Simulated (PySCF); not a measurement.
# C5H9ClSi2 at 2 levels of theory: results, times and hardware

C5H9ClSi2 (SMILES CC#C[SiH2]C(Cl)=C[SiH3]) has 17 atoms, and is taken here as neutral and with spin multiplicity 1. An NMR calculation at the PBE0/pcSseg-1 level (202 basis functions) needed 32 s in PySCF, on 1 thread of an Arm Neoverse V2. Every run below took under a minute.

Neighbour distances include: C–Cl 1.75 Å, Si–C 1.82 to 1.88 Å, C–C 1.22 to 1.45 Å, Si–H 1.49 Å. NMR calculations, computed with PySCF 2.14.0 (with in-house routines). Settings: pcSseg-1 (202 functions); density fitting. Each run used 1 thread of an Arm Neoverse V2.

| Method | Mean C shielding (ppm) | Mean H shielding (ppm) | HOMO–LUMO gap (eV) | Wall time | Notes |
| --- | --- | --- | --- | --- | --- |
| B97-2 | 83.7 | 27.56 | 6.20 | 30 s |  |
| PBE0 | 81.8 | 27.40 | 6.48 | 32 s | also field gradients |

No ratio is drawn from the two times, since the runs differ in settings.

Times are wall-clock times, each measured once on a host shared with other jobs, which makes it rough. Results belong to these settings; their convergence is not shown here.
